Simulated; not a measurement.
# InSiNH6O: results and run times by method

InSiNH6O has 10 atoms, and is taken here as neutral and with spin multiplicity 1. A run at the CCSD(T)/def2-TZVPP level (238 basis functions) finished in 2.5 min, on 4 threads of an Arm Neoverse V1. Every run below took under five minutes.

Neighbour distances include: In–O 2.21 Å, In–N 2.42 Å, Si–O 1.97 Å, Si–N 1.83 Å. Single points, computed with an electronic-structure code. Settings: core potential. Each one ran with 4 threads of an Arm Neoverse V1.

| Method | Basis | Energy (hartree) | Correlation energy (hartree) | HOMO–LUMO gap (eV) | Dipole (D) | Wall time | Notes |
| --- | --- | --- | --- | --- | --- | --- | --- |
| PBE-D4 | def2-TZVPP (238 functions) | −613.05848 | – | 3.45 | 2.86 | 2.6 s | also forces |
| r²SCAN-D4 | def2-TZVPP (238 functions) | −613.32962 | – | 3.90 | 2.87 | 4.7 s | also forces |
| PBE0-D4 | def2-TZVPP (238 functions) | −613.08656 | – | 5.26 | – | 3.1 s |  |
| ωB97M-V | def2-TZVPP (238 functions) | −613.22411 | – | 8.75 | 2.94 | 12 s | also forces |
| ωB97X-V | def2-TZVPP (238 functions) | −613.23731 | – | 9.02 | – | 8.5 s |  |
| B2PLYP | def2-TZVPP (238 functions) | −612.92448 | – | – | – | 5.5 s | 11 frozen orbitals |
| MP2 | def2-QZVPP (446 functions) | −612.22240 | −1.12700 | – | – | 20 s | 11 frozen orbitals |
| CCSD(T) | def2-TZVPP (238 functions) | −612.02333 | −0.94464 | – | – | 2.5 min | 11 frozen orbitals |

At the same numerical settings on the same kind of machine, r²SCAN-D4/def2-TZVPP took about 1.8 times as long as PBE-D4/def2-TZVPP, and ωB97M-V/def2-TZVPP about 4.6 times. No ratio to PBE-D4/def2-TZVPP is drawn for the other higher levels, since the runs differ in settings.

The CCSD(T)/def2-TZVPP run was launched with `dft run in.yaml --threads 4 --pin off --events-out ev --progress --plain --max-ram 10444MiB`.

Times are wall-clock times, each measured once on a shared host, where other jobs can slow it. The times of the program are those of a development build of December 2026. Unless noted, its times include a search for a lower state from other starts. Results belong to these settings; their convergence is not shown here.
